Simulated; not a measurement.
# Y3InO6: results and run times by method

The system is a periodic cell of composition Y3InO6. A run at the HSE06 level (80 atoms, 1×1×1 shifted k mesh) finished in 25 s, on one NVIDIA GB200 GPU and 8 threads of an Arm Neoverse V2. Every run below took under a minute.

Cell: 80 atoms, space group P1, edges of 10.454 Å, angles of 90°, 14.28 Å³ per atom. Single point with forces, populations and analysis of states, computed with an electronic-structure code. Settings: plane waves to 420 eV with PAW; a 1×1×1 shifted k mesh; no spin polarisation; symmetry off. HSE06 took 25 s on one NVIDIA GB200 GPU and 8 threads of an Arm Neoverse V2. Result: gap 4.94 eV, largest force 0.189 eV/Å.

Starting cell: 80 atoms, space group P1, edges of 10.448 Å, angles of 90°, 14.26 Å³ per atom. Relaxation of the atoms and part of the cell, computed with an electronic-structure code. Further output: populations. Settings: plane waves to 420 eV with PAW; a 1×1×1 shifted k mesh; no spin polarisation; symmetry off. PBEsol took 4.7 s on one NVIDIA GB200 GPU and 8 threads of an Arm Neoverse V2. Result: relaxed volume 14.28 Å³/atom, gap 3.35 eV.

The HSE06 run was launched with `dft run in.yaml --threads 8 --pin off --max-ram 118750MiB --runs-dir r --events-out ev --progress --plain --backend cuda --devices 0, --max-vram 170GiB`.

Each time is the wall time of a single run on a host shared with other jobs, which makes it rough. Other jobs may have used the GPU too. The times of the program are those of a development build of December 2026. Gaps are read on the k mesh, which can miss the band edges. Results belong to these settings; their convergence is not shown here.
